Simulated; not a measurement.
# How long does r²SCAN take for CaLa4Si3O13?

The system is a periodic cell of composition CaLa4Si3O13. A relaxation of cell and atoms at the r²SCAN level (42 atoms, 3×3×4 k mesh) needed 6.6 min, on 8 threads of an Intel Xeon at 2.7 GHz. Every run below took under ten minutes.

Starting cell: 42 atoms, space group P6_3, edges of 9.734, 9.734 and 7.175 Å, angles of 90°, 90° and 120°, 14.02 Å³ per atom. Relaxations of cell and atoms, computed with an electronic-structure code. Settings: a 3×3×4 k mesh; no spin polarisation. Hardware for each run: 8 threads of an Intel Xeon at 2.7 GHz.

| Method | Basis | Relaxed volume (Å³/atom) | Gap (eV) | Wall time |
| --- | --- | --- | --- | --- |
| LDA | PAW, 420 eV | 13.10 | 4.74 | 6.1 min |
| PBE-D3(BJ) | PAW, 420 eV | 13.70 | 4.67 | 4.9 min |
| r²SCAN | PAW, 500 eV | 13.72 | 5.26 | 6.6 min |

No ratio to PBE-D3(BJ) is drawn for r²SCAN, since the runs differ in settings.

The r²SCAN run was launched with `dft run input.yaml --threads 8 --pin off --max-ram 22528MiB --backend cpu --events-out ev --progress --plain --runs-dir out`.

Times are wall-clock times, each measured once on a host shared with other jobs, which makes it rough. The times of the program are those of a development build of December 2026. Gaps are read on the k mesh, which can miss the band edges. The results hold for the settings shown, and need not be converged.
